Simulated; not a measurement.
# C5H5ClFN at 3 levels of theory: results, times and hardware

C5H5ClFN (SMILES Cc1c[nH]c(F)c1Cl) has 13 atoms, and is taken here as neutral and with spin multiplicity 1. A run at the CCSD(T)/def2-SVP level (141 basis functions) needed 35 s, on 4 threads of an Arm Neoverse V1. Every run below took under a minute.

Neighbour distances include: C–Cl 1.72 Å, C–F 1.32 Å, C–N 1.36 to 1.38 Å, C–C 1.38 to 1.49 Å. Single points, run with an electronic-structure code. Each run used 4 threads of an Arm Neoverse V1.
- MP2 (def2-TZVPP, 329 functions; 12 frozen orbitals): 10 s; energy −807.19553 hartree, correlation energy −1.44130 hartree
- CCSD(T) (def2-SVP, 141 functions; 12 frozen orbitals): 35 s; energy −806.42950 hartree, correlation energy −1.23052 hartree

No cost ratio is given, since the runs differ in settings.

Another geometry was used too. Neighbour distances include: C–Cl 1.71 Å, C–F 1.34 Å, C–N 1.36 to 1.37 Å, C–C 1.37 to 1.49 Å. Single point, run with an electronic-structure code. Settings: def2-SVP (141 functions); no search from other starts. r²SCAN-D4 took 2.4 s on 4 threads of an Arm Neoverse V1. Result: energy −807.70297 hartree.

The CCSD(T)/def2-SVP run was launched with `dft run input.yaml --threads 4 --pin off --max-ram 7830MiB --events-out events.jsonl --progress --plain --runs-dir runs`.

Times are wall-clock times, each measured once on a host shared with other jobs, which makes it rough. The times of the program are those of a development build of December 2026. Unless noted, its times include a search for a lower state from other starts. Results belong to these settings; their convergence is not shown here.
